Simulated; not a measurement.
# Timings for W17Se35Cl: PBE, HSE06 and more

The system is a supercell of composition W17Se35Cl with a charge of −1 per cell. A run at the HSE06 level (53 atoms, 1×1×1 shifted k mesh) finished in 55 s, on one NVIDIA H100 GPU and 2 threads of an AMD EPYC 7R13 (Zen 3), building on an earlier run. Every run below took under a minute.

Cell: 53 atoms, edges of 9.750, 9.750 and 12.826 Å, angles of 90°, 90° and 120°, 19.92 Å³ per atom. Single points with forces, run with an electronic-structure code. Settings: a 1×1×1 shifted k mesh; no spin polarisation. Each one ran with one NVIDIA H100 GPU and 2 threads of an AMD EPYC 7R13 (Zen 3).

| Method | Basis | Gap (eV) | Largest force (eV/Å) | Wall time | Notes |
| --- | --- | --- | --- | --- | --- |
| PBE | PAW (an earlier set), 550 eV | 0.33 | 0.013 | 6.4 s |  |
| r²SCAN | PAW (an earlier set), 500 eV | 0.38 | 0.428 | 10 s |  |
| HSE06 | PAW (an earlier set), 420 eV | – | 0.616 | 55 s | started from an earlier run; also populations and analysis of states |

No ratio to PBE is drawn for r²SCAN or HSE06, since the runs differ in settings. At one k point in this cell, the results of HSE06 may be off.

Times are wall-clock times, each measured once on a shared host, where other jobs can slow it. Other jobs may have used the GPU too. The times of the program are those of a development build of December 2026. Gaps lie between the cell's highest filled and lowest empty level on the k mesh. The 1×1×1 mesh is coarse, and a denser one would cost more. Results belong to these settings; their convergence is not shown here.
